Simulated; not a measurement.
# C5H7N2O2 at 4 levels of theory: results, times and hardware

C5H7N2O2 (SMILES Cc1[nH]cc(C(=O)O)[nH+]1) has 16 atoms, and is taken here with a charge of +1 and with spin multiplicity 1. A run at the CCSD(T)/def2-SVP level (161 basis functions) needed 54 s, on 4 threads of an Arm Neoverse V2. Every run below took under a minute.

Neighbour distances include: C–O 1.20 to 1.34 Å, C–N 1.34 to 1.39 Å, C–C 1.37 to 1.48 Å, O–H 0.98 Å. Single points, run with an electronic-structure code. Each one ran with 4 threads of an Arm Neoverse V2.

| Method | Basis | Energy (hartree) | Correlation energy (hartree) | HOMO–LUMO gap (eV) | Wall time | Notes |
| --- | --- | --- | --- | --- | --- | --- |
| PBE0 | def2-SVPD (242 functions) | −453.69553 | – | 6.56 | 6.3 s | also forces |
| MP2 | def2-TZVPP (377 functions) | −453.68886 | −1.64757 | – | 9.6 s | 9 frozen orbitals |
| CCSD(T) | def2-SVP (161 functions) | −452.95636 | −1.43267 | – | 54 s | 9 frozen orbitals |

No ratio to PBE0/def2-SVPD is drawn for MP2/def2-TZVPP or CCSD(T)/def2-SVP, since the runs differ in settings.

Another geometry was used too. Neighbour distances include: C–O 1.19 to 1.33 Å, C–N 1.33 to 1.37 Å, C–C 1.37 to 1.49 Å, O–H 0.97 Å. Single point, run with an electronic-structure code. Settings: def2-SVP (161 functions); no search from other starts. r²SCAN-D4 took 1.9 s on 4 threads of an Arm Neoverse V2. Result: energy −453.92686 hartree.

The CCSD(T)/def2-SVP run was launched with `dft run input.yaml --threads 4 --pin off --max-ram 7830MiB --events-out events.jsonl --progress --plain --runs-dir runs`.

Times are wall-clock times, each measured once on a host shared with other jobs, which makes it rough. The program was a development build of December 2026, and later builds may differ in speed. Unless noted, its times include a search for a lower state from other starts. The results hold for the settings shown, and need not be converged.
